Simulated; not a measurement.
# Timings for C6H5NOSi: r²SCAN, CCSD(T) and more

C6H5NOSi (SMILES N#CC1=C(C=O)[SiH2]C=C1) has 14 atoms, and is taken here as neutral and with spin multiplicity 1. A run at the CCSD(T)/def2-SVP level (155 basis functions) took 99 s, on 2 threads of an Arm Neoverse V1.

Neighbour distances include: Si–C 1.89 Å, C–O 1.23 Å, C–N 1.18 Å, C–C 1.36 to 1.49 Å. Single points, computed with an electronic-structure code. Each run used 2 threads of an Arm Neoverse V1.

| Method | Basis | Energy (hartree) | Correlation energy (hartree) | Wall time | Notes |
| --- | --- | --- | --- | --- | --- |
| MP2 | def2-TZVPP (360 functions) | −649.90849 | −1.45821 | 35 s | 13 frozen orbitals |
| CCSD(T) | def2-SVP (155 functions) | −649.23648 | −1.29747 | 99 s | 13 frozen orbitals |

No cost ratio is given, since the runs differ in settings.

Another geometry was used too. Neighbour distances include: Si–C 1.90 Å, C–O 1.21 Å, C–N 1.15 Å, C–C 1.34 to 1.46 Å. Single point, run with an electronic-structure code. Settings: def2-SVP (155 functions); no search from other starts. r²SCAN-D4 took 4.8 s on 2 threads of an Arm Neoverse V1. Result: energy −650.46171 hartree, HOMO–LUMO gap 2.27 eV.

The CCSD(T)/def2-SVP run was launched with `dft run input.yaml --threads 2 --pin off --max-ram 5220MiB --events-out events.jsonl --progress --plain --runs-dir runs`.

Times are wall-clock times, each measured once on a host shared with other jobs, which makes it rough. The program was a development build of December 2026, and later builds may differ in speed. Unless noted, its times include a search for a lower state from other starts. Results belong to these settings; their convergence is not shown here.
